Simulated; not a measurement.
# The cost of calculations on Cu16N

The system is a supercell of composition Cu16N. A run at the r²SCAN level (17 atoms, 4×4×4 k mesh) finished in 57 s, on 8 threads of an Intel Xeon Platinum 8375C (Ice Lake). Every run below took under a minute.

Cell: 17 atoms, edges of 6.288 Å, angles of 109.5°, 11.26 Å³ per atom. Single points with forces, computed with an electronic-structure code. Settings: a 4×4×4 k mesh; no spin polarisation. Each run used 8 threads of an Intel Xeon Platinum 8375C (Ice Lake).
- LDA (plane waves to 420 eV with PAW (an earlier set)): 27 s; no gap, largest force 0.132 eV/Å
- PBEsol (plane waves to 420 eV with PAW (an earlier set)): 23 s; no gap, largest force 0.095 eV/Å
- r²SCAN (plane waves to 500 eV with PAW (an earlier set)): 57 s; no gap, largest force 0.024 eV/Å

No ratio to LDA is drawn for r²SCAN, since the runs differ in settings.

The r²SCAN run was launched with `dft run input.yaml --threads 8 --pin off --max-ram 18841MiB --backend cpu --events-out ev --progress --plain --runs-dir out`.

Each time is the wall time of a single run on a host shared with other jobs, which makes it rough. The program was a development build of December 2026, and later builds may differ in speed. The results hold for the settings shown, and need not be converged.
